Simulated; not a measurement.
C2HSeSi at 2 levels of theory: results, times and hardware

C2HSeSi (SMILES [SiH]=C=C=[Se]) has 5 atoms, and is taken here as neutral and with spin multiplicity 2. A run at the r²SCAN-D4/def2-SVP level (83 basis functions) needed 6.3 s, on 1 thread of an Arm Neoverse V1. Every run below took under ten seconds.

Neighbour distances: C–Se 1.73 Å, Si–C 1.77 Å, C–C 1.25 Å, Si–H 1.47 Å. Single points, computed with an electronic-structure code. Settings: unrestricted. Each run used 1 thread of an Arm Neoverse V1.

Method     Basis                    Energy (hartree)  Wall time  Notes
r²SCAN-D4  def2-SVP (83 functions)  −2767.21798       6.3 s      no search from other starts
HF         STO-3G (38 functions)    −2734.40543       3.6 s

No ratio is drawn from the two times, since the runs differ in settings. ⟨S²⟩ of the unrestricted determinant reaches 1.29, against 0.75 for a pure spin state.

The r²SCAN-D4/def2-SVP run was launched with:
    dft run input.yaml --threads 1 --pin off --max-ram 2610MiB --events-out events.jsonl --progress --plain --runs-dir runs

Each time is the wall time of a single run on a shared host, where other jobs can slow it. The times of the program are those of a development build of December 2026. Unless noted, its times include a search for a lower state from other starts. The results hold for the settings shown, and need not be converged.
